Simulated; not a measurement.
# How long does CCSD(T) take for C3H10Si2?

C3H10Si2 (SMILES CC=C[SiH2][SiH3]) has 15 atoms, and is taken here as neutral and with spin multiplicity 1. A run at the CCSD(T)/def2-TZVPP level (317 basis functions) finished in 22 min, on 4 threads of an Arm Neoverse V1.

Neighbour distances include: Si–Si 2.34 Å, Si–C 1.86 Å, C–C 1.33 to 1.49 Å, Si–H 1.49 Å. Single points, run with an electronic-structure code. Each run used 4 threads of an Arm Neoverse V1.

| Method | Basis | Energy (hartree) | Correlation energy (hartree) | HOMO–LUMO gap (eV) | Dipole (D) | Wall time | Notes |
| --- | --- | --- | --- | --- | --- | --- | --- |
| PBE-D4 | def2-TZVPP (317 functions) | −698.89005 | – | 4.89 | 1.54 | 4.1 s | also forces |
| r²SCAN-D4 | def2-TZVPP (317 functions) | −699.22801 | – | 5.29 | 1.57 | 7.5 s | also forces |
| PBE0-D4 | def2-TZVPP (317 functions) | −698.96995 | – | 6.90 | – | 5.0 s |  |
| ωB97M-V | def2-TZVPP (317 functions) | −699.23138 | – | 10.96 | 1.51 | 19 s | also forces |
| ωB97X-V | def2-TZVPP (317 functions) | −699.23176 | – | 11.29 | – | 13 s |  |
| B2PLYP | def2-TZVPP (317 functions) | −698.99529 | – | – | – | 9.5 s | 13 frozen orbitals |
| MP2 | def2-QZVPP (611 functions) | −698.16207 | −0.80341 | – | – | 48 s | 13 frozen orbitals |
| CCSD(T) | def2-TZVPP (317 functions) | −698.19455 | −0.85919 | – | – | 22 min | 13 frozen orbitals |

On like hardware and at like settings, r²SCAN-D4/def2-TZVPP took about 1.8 times as long as PBE-D4/def2-TZVPP, and ωB97M-V/def2-TZVPP about 4.6 times. No ratio to PBE-D4/def2-TZVPP is drawn for the other higher levels, since the runs differ in settings.

The CCSD(T)/def2-TZVPP run was launched with `dft run in.yaml --threads 4 --pin off --events-out ev --progress --plain --max-ram 10444MiB`.

Each time is the wall time of a single run on a host shared with other jobs, which makes it rough. The program was a development build of December 2026, and later builds may differ in speed. Unless noted, its times include a search for a lower state from other starts. Results belong to these settings; their convergence is not shown here.
